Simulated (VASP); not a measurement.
# Na3Cd2: results and run times by method

The system is a crystal of composition Na3Cd2. A run at the PBE0 level (5 atoms, 2×2×2 k mesh) finished in 14 min in VASP, with 1 MPI rank on an Intel Xeon Platinum 8488C (Sapphire Rapids).

Cell: 5 atoms, space group Pmmm, edges of 8.243, 6.838 and 5.559 Å, angles of 90°, 62.67 Å³ per atom. Single points with forces and stress, computed with VASP 6.6.1. Settings: no spin polarisation.

| Method | Basis | k mesh | Gap (eV) | Pressure (GPa) | Wall time | Hardware | Notes |
| --- | --- | --- | --- | --- | --- | --- | --- |
| PBE | PAW (Cd, Na_pv), 520 eV | 3×3×3 | none | 0.4 | 65 s | 1 MPI rank, AMD EPYC 7R13 (Zen 3) |  |
| PBE0 | PAW (Cd, Na_pv), 400 eV | 2×2×2 | none | 0.3 | 14 min | 1 MPI rank, Intel Xeon Platinum 8488C (Sapphire Rapids) | also fields on a grid |

No ratio is drawn from the two times, since the runs differ in hardware and settings. The time of PBE0 includes a first step with PBE, which took 33 s.

Each step of the PBE0 run was launched with `mpirun -np 1 vasp_std > vasp.out`.

Times are wall-clock times, each measured once on a shared host, where other jobs can slow it. The 2×2×2 mesh is coarse, and a denser one would cost more. The results hold for the settings shown, and need not be converged.
